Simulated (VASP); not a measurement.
# Timings for W2Se3S: PBEsol, HSE06 and more

The system is an interface cell of composition W2Se3S. A run at the HSE06 level (6 atoms, 6×6×1 k mesh) finished in 48 min in VASP, with 1 MPI rank on an Intel Xeon.

Cell: 6 atoms, edges of 3.266, 3.266 and 24.760 Å, angles of 90°, 90° and 120°. Single points with forces and stress, run with VASP 6.6.1. Settings: no spin polarisation.
- PBEsol (plane waves to 400 eV with PAW (S, Se, W_sv); 12×12×1 mesh): 2.7 min with 1 MPI rank on an Intel Xeon; gap 0.95 eV, largest force 0.102 eV/Å
- r²SCAN+rVV10 (plane waves to 440 eV with PAW (S, Se, W_sv); 12×12×1 mesh; also fields on a grid): 14 min with 1 MPI rank on an AMD EPYC (Zen 5); gap 1.04 eV, largest force 0.085 eV/Å
- HSE06 (plane waves to 400 eV with PAW (S, Se, W_sv); 6×6×1 mesh; also fields on a grid): 48 min with 1 MPI rank on an Intel Xeon; gap 1.37 eV, largest force 0.310 eV/Å

No ratio to PBEsol is drawn for r²SCAN+rVV10 or HSE06, since the runs differ in hardware or settings. The times of r²SCAN+rVV10 and HSE06 include a first step with PBE, which took 2.2 min and 42 s.

Each step of the HSE06 run was launched with `mpirun -np 1 vasp_std > vasp.out`.

Each time is the wall time of a single run on a host shared with other jobs, which makes it rough. Gaps lie between the cell's highest filled and lowest empty level on the k mesh. The results hold for the settings shown, and need not be converged.
